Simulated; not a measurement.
Timings for C2H6MgO2: PBE, CCSD(T) and more

C2H6MgO2 has 11 atoms, and is taken here as neutral and with spin multiplicity 3, which need not be its ground state. A run at the CCSD(T)/def2-SVP level (104 basis functions) finished in 47 s, on 2 threads of an Intel Xeon Platinum 8375C (Ice Lake). Every run below took under a minute.

Neighbour distances: Mg–O 1.77 Å, C–O 1.38 Å, C–H 1.11 Å. Single points, computed with an electronic-structure code. Settings: def2-TZVP (192 functions); unrestricted; no search from other starts. Each run used 4 threads of an Arm Neoverse V1.

Method     Energy (hartree)  Wall time  Notes
PBE-D4     −429.96775        14 s       started from an earlier run
r²SCAN-D4  −430.20214        32 s       started from an earlier run
PBE0-D4    −429.97390        34 s

No ratio to PBE-D4 is drawn for r²SCAN-D4 or PBE0-D4, because of different settings or a start from an earlier run.

Another geometry was used too. Neighbour distances: Mg–O 1.93 Å, C–O 1.36 Å, C–H 1.11 to 1.12 Å. Single points, computed with an electronic-structure code. Settings: unrestricted. Each run used 2 threads of an Intel Xeon Platinum 8375C (Ice Lake).

Method   Basis                       Energy (hartree)  Correlation energy (hartree)  Wall time  Notes
MP2      def2-TZVPP (240 functions)  −429.58759        −0.98119                      24 s       5 frozen orbitals
CCSD(T)  def2-SVP (104 functions)    −429.00404        −0.73588                      47 s       5 frozen orbitals

No ratio is drawn from the two times, since the runs differ in settings. The T1 diagnostic reaches 0.053, so coupled cluster is less dependable here than usual.

The CCSD(T)/def2-SVP run was launched with:
    dft run input.yaml --threads 2 --pin off --max-ram 5220MiB --events-out events.jsonl --progress --plain --runs-dir runs

Times are wall-clock times, each measured once on a shared host, where other jobs can slow it. The times of the program are those of a development build of December 2026. Unless noted, its times include a search for a lower state from other starts. Results belong to these settings; their convergence is not shown here.
